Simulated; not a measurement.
# The cost of calculations on LiSi15C15

The system is a supercell of composition LiSi15C15 with a charge of −2 per cell. A run at the HSE06 level (31 atoms, 1×1×1 shifted k mesh) took 49 s, on 8 threads of an Intel Xeon at 2.5 GHz (Skylake/Cascade Lake), building on an earlier run. Every run below took under a minute.

Cell: 31 atoms, edges of 7.586 Å, angles of 109.5°, 10.84 Å³ per atom. Single points with forces, run with an electronic-structure code. Settings: a 1×1×1 shifted k mesh; spin-polarised; total moment held. Hardware for each run: 8 threads of an Intel Xeon at 2.5 GHz (Skylake/Cascade Lake).

| Method | Basis | Gap (eV) | Largest force (eV/Å) | Net moment (μB) | Wall time | Notes |
| --- | --- | --- | --- | --- | --- | --- |
| PBE | PAW (an earlier set), 550 eV | 0.54 | 0.013 | 1.00 | 10 s |  |
| r²SCAN | PAW (an earlier set), 500 eV | 0.85 | 0.149 | 1.00 | 13 s |  |
| HSE06 | PAW (an earlier set), 420 eV | – | 0.227 | – | 49 s | started from an earlier run; also populations, field gradients and analysis of states |

No ratio to PBE is drawn for r²SCAN or HSE06, since the runs differ in settings. At one k point in this cell, the results of HSE06 may be off.

The HSE06 run was launched with `dft run input.yaml --threads 8 --pin off --max-ram 19783MiB --backend cpu --events-out ev --progress --plain --runs-dir out`.

Times are wall-clock times, each measured once on a shared host, where other jobs can slow it. The program was a development build of December 2026, and later builds may differ in speed. With spin, its times can include a search for a lower state. Gaps lie between the cell's highest filled and lowest empty level on the k mesh. The 1×1×1 mesh is coarse, and a denser one would cost more. Results belong to these settings; their convergence is not shown here.
